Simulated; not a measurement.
How long does BHLYP take for Mo3Te6?

Mo3Te6 has 9 atoms, and is taken here with a charge of +1 and with spin multiplicity 2. A run at the BHLYP-D4/def2-TZVP level (420 basis functions) finished in 12 s, on one NVIDIA H100 GPU and 2 threads of an AMD EPYC 7R13 (Zen 3), building on an earlier run.

Neighbour distances: Te–Te 2.85 Å, Mo–Te 2.50 to 2.98 Å, Mo–Mo 2.32 to 2.73 Å. Single points, run with an electronic-structure code. Settings: def2-TZVP (420 functions); unrestricted; no search from other starts; density fitting; core potential; started from an earlier run. Hardware for each run: one NVIDIA H100 GPU and 2 threads of an AMD EPYC 7R13 (Zen 3).

Method      Energy (hartree)  Wall time
PBE-D4      −1813.11533       5.5 s
r²SCAN-D4   −1813.73507       8.0 s
BHLYP-D4    −1812.20622       12 s
LC-ωPBE     −1813.02094       20 s
r²SCANh-D4  −1813.57820       14 s

No ratio to PBE-D4 is drawn for the higher levels, because of a start from an earlier run. ⟨S²⟩ of the unrestricted determinant reaches 1.87, against 0.75 for a pure spin state.

The BHLYP-D4 run was launched with:
    dft run in.yaml --threads 2 --pin off --events-out ev --progress --plain --max-ram 20480MiB --backend cuda --devices 0, --max-vram 18GiB

Times are wall-clock times, each measured once on a host shared with other jobs, which makes it rough. Other jobs may have used the GPU too. The times of the program are those of a development build of December 2026. The results hold for the settings shown, and need not be converged.
